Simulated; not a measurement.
# The cost of calculations on Al4BiN3

The system is a crystal of composition Al4BiN3. A run at the r²SCAN level (8 atoms, 8×8×8 k mesh) needed 14 s, on 2 threads of an AMD EPYC 7R13 (Zen 3).

Cell: 8 atoms, space group I-42m, edges of 5.641 Å, angles of 126.9°, 126.9° and 78.4°, 13.90 Å³ per atom. Single points with forces, stress and bands on a path, run with an electronic-structure code. Settings: an 8×8×8 k mesh; no spin polarisation. Each run used 2 threads of an AMD EPYC 7R13 (Zen 3).

| Method | Basis | Gap (eV) | Pressure (GPa) | Largest force (eV/Å) | Wall time |
| --- | --- | --- | --- | --- | --- |
| PBE | PAW, 420 eV | none | 3.2 | 0.226 | 12 s |
| r²SCAN | PAW, 500 eV | none | 0.0 | 0.022 | 14 s |

No cost ratio is given, since the runs differ in settings.

Starting cell: 8 atoms, space group I-42m, edges of 5.680 Å, angles of 126.8°, 126.8° and 78.6°, 14.22 Å³ per atom. Relaxation of cell and atoms, run with an electronic-structure code. Further output: fields on a grid. Settings: plane waves to 500 eV with PAW; a 6×6×6 k mesh; no spin polarisation. r²SCAN took 30 s on 2 threads of an AMD EPYC 7R13 (Zen 3). Result: relaxed volume 13.90 Å³/atom, no gap.

The r²SCAN (single point) run was launched with `dft run input.yaml --threads 2 --pin off --max-ram 20275MiB --backend cpu --events-out ev --progress --plain --runs-dir out`.

Times are wall-clock times, each measured once on a host shared with other jobs, which makes it rough. The times of the program are those of a development build of December 2026. The results hold for the settings shown, and need not be converged.
